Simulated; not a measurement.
# What PBE and CCSD(T) cost for B3As3H6

B3As3H6 has 12 atoms, and is taken here as neutral and with spin multiplicity 1. A run at the CCSD(T)/def2-SVP level (168 basis functions) finished in 85 s, on 4 threads of an Arm Neoverse V1, building on an earlier run. Every run below took under five minutes.

Neighbour distances: B–As 2.00 to 2.04 Å, As–H 1.53 to 1.54 Å, B–H 1.22 Å. Single points, run with an electronic-structure code. Each run used 4 threads of an Arm Neoverse V1.

| Method | Basis | Energy (hartree) | Correlation energy (hartree) | HOMO–LUMO gap (eV) | Dipole (D) | Wall time | Notes |
| --- | --- | --- | --- | --- | --- | --- | --- |
| LDA | def2-TZVP (273 functions) | −6775.04557 | – | 2.81 | – | 2.8 s | no search from other starts; started from an earlier run |
| PBE-D4 | def2-TZVP (273 functions) | −6784.65760 | – | 2.87 | 0.65 | 6.5 s | no search from other starts; started from an earlier run; also forces |
| B97M-V | def2-TZVP (273 functions) | −6784.57772 | – | 3.35 | – | 25 s | no search from other starts; started from an earlier run |
| r²SCAN-D4 | def2-TZVP (273 functions) | −6785.70775 | – | 3.28 | – | 11 s | no search from other starts; started from an earlier run |
| HF | STO-3G (75 functions) | −6704.48508 | – | 12.24 | – | 0.55 s | no search from other starts |
| PBE0-D4 | def2-TZVP (273 functions) | −6784.87088 | – | 4.64 | – | 11 s | no search from other starts; started from an earlier run |
| ωB97M-V | def2-TZVP (273 functions) | −6785.34966 | – | 8.51 | – | 26 s | no search from other starts; started from an earlier run |
| B2PLYP | def2-mTZVPP (195 functions) | −6784.50137 | – | – | – | 35 s | 30 frozen orbitals; also forces |
| MP2 | def2-TZVP (273 functions) | −6781.22264 | −1.09814 | – | – | 11 s | 30 frozen orbitals; no search from other starts; started from an earlier run |
| RPA@PBE | def2-TZVP (273 functions) | −6781.78693 | −1.76535 | – | – | 13 s | 30 frozen orbitals; no search from other starts; started from an earlier run |
| CCSD(T) | def2-SVP (168 functions) | −6780.24783 | −1.03920 | – | – | 85 s | 30 frozen orbitals; no search from other starts; started from an earlier run |

No ratio to PBE-D4/def2-TZVP is drawn for the higher levels, since the runs differ in settings.

The CCSD(T)/def2-SVP run was launched with `dft run in.yaml --threads 4 --pin off --events-out ev --progress --plain --max-ram 8704MiB`.

Each time is the wall time of a single run on a shared host, where other jobs can slow it. The program was a development build of December 2026, and later builds may differ in speed. Unless noted, its times include a search for a lower state from other starts. Results belong to these settings; their convergence is not shown here.
